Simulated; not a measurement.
# Mo23BiS48: results and run times by method

The system is a supercell of composition Mo23BiS48. A run at the HSE06 level (72 atoms, 1×1×1 shifted k mesh) finished in 1.8 min, on one NVIDIA H100 GPU and 4 threads of an AMD EPYC 7R13 (Zen 3), building on an earlier run. Every run below took under five minutes.

Cell: 72 atoms, edges of 10.816, 10.816 and 12.083 Å, angles of 90°, 90° and 120°, 17.00 Å³ per atom. Single points with forces, run with an electronic-structure code. Settings: spin-polarised; total moment held. Each one ran with one NVIDIA H100 GPU and 4 threads of an AMD EPYC 7R13 (Zen 3).
- PBE (plane waves to 420 eV with PAW (an earlier set); 2×2×2 shifted mesh; started from an earlier run; also populations, field gradients and analysis of states): 28 s; gap 0.03 eV, largest force 0.255 eV/Å, net moment 1.00 μB
- r²SCAN (plane waves to 500 eV with PAW (an earlier set); 1×1×1 shifted mesh): 14 s; gap 0.38 eV, largest force 0.293 eV/Å, net moment 1.00 μB
- HSE06 (plane waves to 420 eV with PAW (an earlier set); 1×1×1 shifted mesh; started from an earlier run; also populations, field gradients and analysis of states): 1.8 min; largest force 0.669 eV/Å

No ratio to PBE is drawn for r²SCAN or HSE06, since the runs differ in settings. At one k point in this cell, the results of HSE06 may be off.

Times are wall-clock times, each measured once on a host shared with other jobs, which makes it rough. Other jobs may have used the GPU too. The times of the program are those of a development build of December 2026. With spin, its times can include a search for a lower state. Gaps lie between the cell's highest filled and lowest empty level on the k mesh. Results belong to these settings; their convergence is not shown here.
